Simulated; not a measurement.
# SiNH5SO2 at 2 levels of theory: results, times and hardware

SiNH5SO2 has 10 atoms, and is taken here with a charge of +1 and with spin multiplicity 2. A run at the r²SCAN50-D3(BJ)/x2c-TZVPPall level (247 basis functions) finished in 37 s, on 4 threads of an Arm Neoverse V1. Every run below took under a minute.

Neighbour distances include: Si–S 2.14 Å, Si–O 1.64 Å, Si–N 1.70 Å, S–H 1.34 Å. Single point, run with an electronic-structure code. Settings: x2c-TZVPPall (247 functions); unrestricted; density fitting. r²SCAN50-D3(BJ) took 37 s on 4 threads of an Arm Neoverse V1. Result: energy −897.44486 hartree.

Another geometry was used too. Neighbour distances include: Si–S 2.24 Å, Si–O 1.72 Å, Si–N 1.78 Å, S–H 1.41 Å. The geometry need not be a minimum. Single point with forces, run with an electronic-structure code. Settings: aug-pcseg-2 (353 functions); unrestricted. revPBE took 28 s on 4 threads of an Arm Neoverse V1. Result: energy −895.66516 hartree.

The r²SCAN50-D3(BJ)/x2c-TZVPPall run was launched with `dft run in.yaml --threads 4 --pin off --events-out ev --progress --plain --max-ram 10444MiB`.

Each time is the wall time of a single run on a host shared with other jobs, which makes it rough. The program was a development build of December 2026, and later builds may differ in speed. Unless noted, its times include a search for a lower state from other starts. The results hold for the settings shown, and need not be converged.
